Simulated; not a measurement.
# CH4N2Te: results and run times by method

CH4N2Te (SMILES N=C(N)[TeH]) has 8 atoms, and is taken here as neutral and with spin multiplicity 1. A run at the CCSD(T)/def2-TZVPP level (199 basis functions) took 1.9 min, on 2 threads of an Arm Neoverse V2. Every run below took under five minutes.

Neighbour distances: C–Te 2.16 Å, C–N 1.26 to 1.37 Å, Te–H 1.66 Å, N–H 1.01 Å. Single points, computed with an electronic-structure code. Settings: core potential. Each one ran with 2 threads of an Arm Neoverse V2.

| Method | Basis | Energy (hartree) | Correlation energy (hartree) | HOMO–LUMO gap (eV) | Dipole (D) | Wall time | Notes |
| --- | --- | --- | --- | --- | --- | --- | --- |
| LDA | def2-TZVPP (199 functions) | −416.44911 | – | 3.56 | – | 1.2 s |  |
| BLYP-D4 | def2-TZVPP (199 functions) | −418.00676 | – | 3.50 | – | 2.0 s |  |
| B97M-V | def2-TZVPP (199 functions) | −418.06000 | – | 3.98 | – | 9.0 s |  |
| r²SCAN-D4 | def2-TZVPP (199 functions) | −418.11272 | – | 4.00 | 1.54 | 4.7 s | also forces |
| CAM-B3LYP-D4 | def2-TZVPP (199 functions) | −418.01841 | – | 7.68 | – | 3.1 s |  |
| HSE06-D4 | def2-TZVPP (199 functions) | −417.92118 | – | 4.68 | – | 2.8 s |  |
| PBE0-D4 | def2-TZVPP (199 functions) | −417.93085 | – | 5.44 | – | 2.7 s |  |
| PBE-QIDH | def2-TZVPP (199 functions) | −417.73585 | – | – | – | 6.0 s | 7 frozen orbitals |
| MP2 | def2-QZVPP (373 functions) | −417.38794 | −1.24432 | – | – | 17 s | 7 frozen orbitals |
| RPA@PBE | def2-TZVPP (199 functions) | −417.59302 | −1.50804 | – | – | 6.0 s | 7 frozen orbitals |
| CCSD(T) | def2-TZVPP (199 functions) | −417.20948 | −1.07478 | – | – | 1.9 min | 7 frozen orbitals |

On like hardware and at like settings, PBE-QIDH/def2-TZVPP took about 5.0 times as long as LDA/def2-TZVPP, RPA@PBE/def2-TZVPP about 5.0 times and CCSD(T)/def2-TZVPP about 97 times. No ratio to LDA/def2-TZVPP is drawn for r²SCAN-D4/def2-TZVPP or MP2/def2-QZVPP, since the runs differ in settings.

The CCSD(T)/def2-TZVPP run was launched with `dft run in.yaml --threads 2 --pin off --events-out ev --progress --plain --max-ram 4352MiB`.

Times are wall-clock times, each measured once on a shared host, where other jobs can slow it. The program was a development build of December 2026, and later builds may differ in speed. Unless noted, its times include a search for a lower state from other starts. Results belong to these settings; their convergence is not shown here.
